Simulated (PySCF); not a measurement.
# SiH2Cl3: results and run times by method

SiH2Cl3 has 6 atoms, and is taken here as neutral and with spin multiplicity 2. A run at the CCSD(T)/def2-TZVP level (160 basis functions) finished in 9.6 min in PySCF, on 2 threads of an Intel Xeon 6975P-C (Granite Rapids). Every run below took under ten minutes.

Neighbour distances: Si–Cl 2.03 Å, Si–H 1.53 Å. No bond of normal length joins SiHCl3 and H, which come within 1.33 Å. The geometry comes from a search for a transition state. Single points, computed with PySCF 2.14.0. Settings: unrestricted; density fitting. Hardware for each run: 2 threads of an Intel Xeon 6975P-C (Granite Rapids).

| Method | Basis | Energy (hartree) | Correlation energy (hartree) | Dipole (D) | Wall time | Notes |
| --- | --- | --- | --- | --- | --- | --- |
| PBE-D4 | def2-TZVPP (196 functions) | −1670.69443 | – | 0.26 | 11 s |  |
| SVWN5 | def2-TZVPP (196 functions) | −1665.79231 | – | 0.25 | 7.2 s |  |
| r²SCAN-D4 | def2-TZVPP (196 functions) | −1671.29206 | – | 0.30 | 19 s |  |
| B3LYP-D4 | def2-TZVPP (196 functions) | −1671.47597 | – | 0.30 | 11 s |  |
| PBE0-D4 | def2-TZVPP (196 functions) | −1670.83259 | – | 0.41 | 2.1 min |  |
| ωB97M-V | def2-TZVPP (196 functions) | −1671.30679 | – | 0.33 | 41 s |  |
| B2PLYP | def2-TZVPP (196 functions) | −1670.88808 | – | – | 81 s | 20 frozen orbitals |
| MP2 | def2-TZVPP (196 functions) | −1669.39686 | −0.68814 | – | 46 s | 20 frozen orbitals |
| CCSD(T) | def2-TZVP (160 functions) | −1669.46999 | −0.76193 | – | 9.6 min | 20 frozen orbitals |

On like hardware and at like settings, ωB97M-V/def2-TZVPP took about 3.8 times as long as PBE-D4/def2-TZVPP, B2PLYP/def2-TZVPP about 7.5 times and MP2/def2-TZVPP about 4.2 times. No ratio to PBE-D4/def2-TZVPP is drawn for CCSD(T)/def2-TZVP, since the runs differ in settings.

The CCSD(T)/def2-TZVP run was launched with `python input.py`.

Each time is the wall time of a single run on a host shared with other jobs, which makes it rough. The results hold for the settings shown, and need not be converged.
